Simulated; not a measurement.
# Timings for Al32P31: PBEsol and HSE06

The system is a supercell of composition Al32P31 with a charge of −2 per cell. A run at the HSE06 level (63 atoms, 1×1×1 shifted k mesh) finished in 20 s, on one NVIDIA GB200 GPU and 8 threads of an Arm Neoverse V2.

Cell: 63 atoms, edges of 10.940 Å, angles of 90°, 20.78 Å³ per atom. Single point with forces, populations and analysis of states, computed with an electronic-structure code. Settings: plane waves to 420 eV with PAW; a 1×1×1 shifted k mesh; spin-polarised; symmetry off. HSE06 took 20 s on one NVIDIA GB200 GPU and 8 threads of an Arm Neoverse V2. Result: largest force 0.192 eV/Å.

At one k point in this cell, the results of HSE06 may be off.

Starting cell: 63 atoms, edges of 10.940 Å, angles of 90°, 20.78 Å³ per atom. Its atoms' positions may differ from those above. Relaxation of the atoms, run with an electronic-structure code. Further output: populations. Settings: plane waves to 420 eV with PAW; a 1×1×1 shifted k mesh; spin-polarised; symmetry off. PBEsol took 9.8 s on one NVIDIA GB200 GPU and 8 threads of an Arm Neoverse V2. Result: gap 0.38 eV, net moment 1.00 μB.

The HSE06 run was launched with `dft run in.yaml --threads 8 --pin off --max-ram 118750MiB --runs-dir r --events-out ev --progress --plain --backend cuda --devices 0, --max-vram 170GiB`.

Each time is the wall time of a single run on a shared host, where other jobs can slow it. Other jobs may have used the GPU too. The program was a development build of December 2026, and later builds may differ in speed. With spin, its times can include a search for a lower state. Gaps lie between the cell's highest filled and lowest empty level on the k mesh. Some runs may not have reached the lowest state. Results belong to these settings; their convergence is not shown here.
